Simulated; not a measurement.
C6H10MnO6: results and run times by method

C6H10MnO6 has 23 atoms, and is taken here as neutral and with spin multiplicity 6, which need not be its ground state. A run at the RPA@PBE/def2-TZVP level (477 basis functions) took 17 s, on one NVIDIA H100 GPU and 2 threads of an AMD EPYC 7R13 (Zen 3), building on an earlier run.

Neighbour distances include: Mn–O 2.05 to 2.16 Å, C–O 1.26 to 1.27 Å, C–C 1.40 to 1.41 Å, O–H 0.97 to 1.01 Å. No bond of normal length joins C6H8MnO5 and H2O, which come within 1.63 Å. Single points, run with an electronic-structure code. Settings: unrestricted; no search from other starts; started from an earlier run.

Method     Basis                      Energy (hartree)  Correlation energy (hartree)  Dipole (D)  Wall time  Hardware                                            Notes
PBE-D4     def2-TZVP (477 functions)  −1836.45180       –                             0.97        15 s       8 threads, Arm Neoverse V1                          also forces
r²SCAN-D4  def2-TZVP (477 functions)  −1837.08026       –                             –           27 s       8 threads, Arm Neoverse V1
HF         6-31G (155 functions)      −1831.80799       –                             –           3.7 s      8 threads, Arm Neoverse V1
B3LYP-D4   6-31G (155 functions)      −1836.88758       –                             –           6.0 s      8 threads, Arm Neoverse V1
PBE0-D4    def2-TZVP (477 functions)  −1836.47942       –                             –           45 s       8 threads, Arm Neoverse V1
MP2        def2-TZVP (477 functions)  −1835.20231       −2.73095                      –           61 s       8 threads, Arm Neoverse V1                          17 frozen orbitals
RPA@PBE    def2-TZVP (477 functions)  −1836.48469       −4.23746                      –           17 s       1 × NVIDIA H100 + 2 threads, AMD EPYC 7R13 (Zen 3)  17 frozen orbitals

No ratio to PBE-D4/def2-TZVP is drawn for the higher levels, since the runs differ in hardware or settings. A busy host probably lengthened the run of RPA@PBE/def2-TZVP.

Another geometry was used too. Neighbour distances include: Mn–O 1.99 to 2.28 Å, C–O 1.08 to 1.45 Å, C–C 1.15 to 1.76 Å, O–H 0.88 to 1.15 Å. No bond of normal length joins C6H8MnO5 and H2O, which come within 1.49 Å. The geometry need not be a minimum. Single point with forces, computed with an electronic-structure code. Settings: STO-3G (88 functions); unrestricted. PBE0-DH (17 frozen orbitals) took 16 s on one NVIDIA H100 GPU and 2 threads of an AMD EPYC 7R13 (Zen 3). Result: energy −1814.09570 hartree.

⟨S²⟩ of the unrestricted determinant reaches 8.91, against 8.75 for a pure spin state. A busy host probably lengthened the run of PBE0-DH.

The RPA@PBE/def2-TZVP run was launched with:
    dft run in.yaml --threads 2 --pin off --events-out ev --progress --plain --max-ram 32768MiB --backend cuda --devices 0, --max-vram 18GiB

Times are wall-clock times, each measured once on a shared host, where other jobs can slow it. Other jobs may have used the GPU too. The times of the program are those of a development build of December 2026. Unless noted, its times include a search for a lower state from other starts. Results belong to these settings; their convergence is not shown here.
